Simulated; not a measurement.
# The cost of calculations on CH6FGeNSi

CH6FGeNSi (SMILES F[SiH]1C[N]1[GeH3]) has 11 atoms, and is taken here as neutral and with spin multiplicity 1. A run at the CCSD(T)/def2-TZVPP level (267 basis functions) took 3.0 min, on 4 threads of an AMD EPYC 9R14 (Zen 4). Every run below took under five minutes.

Neighbour distances include: Ge–N 1.82 Å, Si–F 1.59 Å, Si–N 1.66 Å, Si–C 1.82 Å. Single points, run with an electronic-structure code. Each one ran with 4 threads of an AMD EPYC 9R14 (Zen 4).

| Method | Basis | Energy (hartree) | Correlation energy (hartree) | HOMO–LUMO gap (eV) | Dipole (D) | Wall time | Notes |
| --- | --- | --- | --- | --- | --- | --- | --- |
| PBE-D4 | def2-TZVPP (267 functions) | −2562.25822 | – | 5.22 | 1.08 | 2.0 s | also forces |
| r²SCAN-D4 | def2-TZVPP (267 functions) | −2562.80860 | – | 5.81 | 1.09 | 3.4 s | also forces |
| B3LYP-D4 | def2-TZVPP (267 functions) | −2563.02205 | – | 6.92 | 1.14 | 4.1 s | also forces |
| PBE0-D4 | def2-TZVPP (267 functions) | −2562.35045 | – | 7.40 | – | 2.8 s |  |
| ωB97X-V | def2-TZVPP (267 functions) | −2562.64038 | – | 11.76 | – | 6.0 s |  |
| B2PLYP | def2-TZVPP (267 functions) | −2562.31573 | – | – | – | 4.5 s | 17 frozen orbitals |
| MP2 | def2-QZVPP (510 functions) | −2561.06637 | −1.32135 | – | – | 18 s | 17 frozen orbitals |
| CCSD(T) | def2-TZVPP (267 functions) | −2560.75246 | −1.06863 | – | – | 3.0 min | 17 frozen orbitals |

At the same numerical settings on the same kind of machine, r²SCAN-D4/def2-TZVPP took about 1.6 times as long as PBE-D4/def2-TZVPP, and B3LYP-D4/def2-TZVPP about 2.0 times. No ratio to PBE-D4/def2-TZVPP is drawn for the other higher levels, since the runs differ in settings.

The CCSD(T)/def2-TZVPP run was launched with `dft run in.yaml --threads 4 --pin off --events-out ev --progress --plain --max-ram 10444MiB`.

Times are wall-clock times, each measured once on a host shared with other jobs, which makes it rough. The program was a development build of December 2026, and later builds may differ in speed. Unless noted, its times include a search for a lower state from other starts. Results belong to these settings; their convergence is not shown here.
